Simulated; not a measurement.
# Timings for GaH3SO2: SVWN5, BCCD(T) and more

GaH3SO2 has 7 atoms, and is taken here with a charge of +1 and with spin multiplicity 2. A run at the BCCD(T)/aug-cc-pVDZ level (136 basis functions) finished in 78 s, on 4 threads of an Arm Neoverse V2. Every run below took under five minutes.

Neighbour distances: Ga–S 2.20 Å, Ga–O 1.77 Å, S–H 1.34 Å, O–H 0.96 Å. Single points, computed with an electronic-structure code. Hardware for each run: 4 threads of an Arm Neoverse V2.
- SVWN5 (def2-TZVPP, 194 functions; restricted open-shell; also forces): 13 s; energy −2469.65794 hartree
- BCCD(T) (aug-cc-pVDZ, 136 functions; 16 frozen orbitals; unrestricted; density fitting): 78 s; energy −2472.67147 hartree, correlation energy −0.66306 hartree

No ratio is drawn from the two times, since the runs differ in settings.

Another geometry was used too. Neighbour distances: Ga–S 2.19 Å, Ga–O 1.77 to 1.78 Å, S–H 1.35 Å, O–H 0.96 Å. Single point, run with an electronic-structure code. Settings: def2-TZVPD (207 functions); unrestricted. PBE0 took 25 s on 2 threads of an Arm Neoverse V1. Result: energy −2474.56087 hartree.

The BCCD(T)/aug-cc-pVDZ run was launched with `dft run in.yaml --threads 4 --pin off --events-out ev --progress --plain --max-ram 10444MiB`.

Each time is the wall time of a single run on a shared host, where other jobs can slow it. The program was a development build of December 2026, and later builds may differ in speed. Unless noted, its times include a search for a lower state from other starts. Results belong to these settings; their convergence is not shown here.
